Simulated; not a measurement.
# The cost of calculations on C9H8O2

C9H8O2 (SMILES O=CCC(=O)c1ccccc1) has 19 atoms, and is taken here as neutral and with spin multiplicity 1. A run at the CCSD(T)/def2-TZVPP level (453 basis functions) took 36 s, on one NVIDIA H100 GPU and 4 threads of an AMD EPYC 7R13 (Zen 3). Every run below took under a minute.

Neighbour distances: C–O 1.20 to 1.21 Å, C–C 1.38 to 1.52 Å, C–H 1.08 to 1.11 Å. Single points, run with an electronic-structure code. Each one ran with one NVIDIA H100 GPU and 4 threads of an AMD EPYC 7R13 (Zen 3).

| Method | Basis | Energy (hartree) | Correlation energy (hartree) | HOMO–LUMO gap (eV) | Dipole (D) | Wall time | Notes |
| --- | --- | --- | --- | --- | --- | --- | --- |
| LDA | def2-TZVPP (453 functions) | −494.13735 | – | 2.82 | – | 3.9 s |  |
| revPBE-D4 | def2-TZVPP (453 functions) | −498.32423 | – | 2.92 | – | 3.5 s |  |
| B97M-V | def2-TZVPP (453 functions) | −498.38093 | – | 3.58 | – | 4.2 s |  |
| r²SCAN-D4 | def2-TZVPP (453 functions) | −498.13199 | – | 3.32 | 2.10 | 3.5 s | also forces |
| HSE06-D4 | def2-TZVPP (453 functions) | −497.81197 | – | 4.63 | – | 5.0 s |  |
| PBE0-D4 | def2-TZVPP (453 functions) | −497.83928 | – | 5.41 | – | 2.3 s |  |
| r²SCAN0-D4 | def2-TZVPP (453 functions) | −498.06608 | – | 5.68 | – | 4.7 s |  |
| PBE-QIDH | def2-TZVPP (453 functions) | −497.73932 | – | – | – | 6.0 s | 11 frozen orbitals |
| MP2 | def2-QZVPP (867 functions) | −497.39468 | −1.99359 | – | – | 7.5 s | 11 frozen orbitals |
| RPA@PBE | def2-TZVPP (453 functions) | −498.19310 | −2.92464 | – | – | 8.5 s | 11 frozen orbitals |
| CCSD(T) | def2-TZVPP (453 functions) | −497.37446 | −1.99425 | – | – | 36 s | 11 frozen orbitals |

No ratio to LDA/def2-TZVPP is drawn for the higher levels, because of different settings or a GPU on a shared host.

The CCSD(T)/def2-TZVPP run was launched with `dft run in.yaml --threads 4 --pin off --events-out ev --progress --plain --max-ram 41984MiB --backend cuda --devices 0, --max-vram 37GiB`.

Each time is the wall time of a single run on a shared host, where other jobs can slow it. Other jobs may have used the GPU too. The times of the program are those of a development build of December 2026. Unless noted, its times include a search for a lower state from other starts. The results hold for the settings shown, and need not be converged.
